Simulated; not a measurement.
# What HF and r²SCAN cost for LiGeSi2H4F

LiGeSi2H4F has 9 atoms, and is taken here as neutral and with spin multiplicity 1. A run at the r²SCAN-D4/def2-SVP level (111 basis functions) needed 7.9 s, on 2 threads of an AMD EPYC (Zen 3).

Neighbour distances include: Ge–Si 2.35 to 2.36 Å, Li–Ge 2.84 Å, Li–F 1.59 Å, Ge–H 1.61 Å. Single points, run with an electronic-structure code. Each one ran with 2 threads of an AMD EPYC (Zen 3).

| Method | Basis | Energy (hartree) | Wall time | Notes |
| --- | --- | --- | --- | --- |
| r²SCAN-D4 | def2-SVP (111 functions) | −2765.13145 | 7.9 s | no search from other starts |
| HF | STO-3G (50 functions) | −2730.60169 | 2.5 s |  |

No ratio is drawn from the two times, since the runs differ in settings.

The r²SCAN-D4/def2-SVP run was launched with `dft run input.yaml --threads 2 --pin off --max-ram 4350MiB --events-out events.jsonl --progress --plain --runs-dir runs`.

Each time is the wall time of a single run on a shared host, where other jobs can slow it. The program was a development build of December 2026, and later builds may differ in speed. Unless noted, its times include a search for a lower state from other starts. Results belong to these settings; their convergence is not shown here.
